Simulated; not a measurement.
C3H6GeN2S at 3 levels of theory: results, times and hardware

C3H6GeN2S (SMILES Sn1cn[c]([GeH3])c1) has 13 atoms, and is taken here as neutral and with spin multiplicity 1. A run at the CCSD(T)/def2-SVP level (150 basis functions) took 1.9 min, on 2 threads of an Intel Xeon at 2.5 GHz (Skylake/Cascade Lake).

Neighbour distances include: Ge–C 1.95 Å, N–S 1.73 Å, C–N 1.31 to 1.39 Å, C–C 1.39 Å. Single points, run with an electronic-structure code. Hardware for each run: 2 threads of an Intel Xeon at 2.5 GHz (Skylake/Cascade Lake).

Method   Basis                       Energy (hartree)  Correlation energy (hartree)  Wall time  Notes
MP2      def2-TZVPP (329 functions)  −2700.25565       −1.31324                      43 s       19 frozen orbitals
CCSD(T)  def2-SVP (150 functions)    −2699.45412       −1.16745                      1.9 min    19 frozen orbitals

No ratio is drawn from the two times, since the runs differ in settings.

Another geometry was used too. Neighbour distances include: Ge–C 1.93 Å, N–S 1.71 Å, C–N 1.29 to 1.37 Å, C–C 1.36 Å. Single point, computed with an electronic-structure code. Settings: def2-SVP (150 functions); no search from other starts. r²SCAN-D4 took 6.3 s on 2 threads of an Intel Xeon at 2.5 GHz (Skylake/Cascade Lake). Result: energy −2701.87617 hartree, HOMO–LUMO gap 4.87 eV.

The CCSD(T)/def2-SVP run was launched with:
    dft run input.yaml --threads 2 --pin off --max-ram 5220MiB --events-out events.jsonl --progress --plain --runs-dir runs

Each time is the wall time of a single run on a host shared with other jobs, which makes it rough. The times of the program are those of a development build of December 2026. Unless noted, its times include a search for a lower state from other starts. Results belong to these settings; their convergence is not shown here.
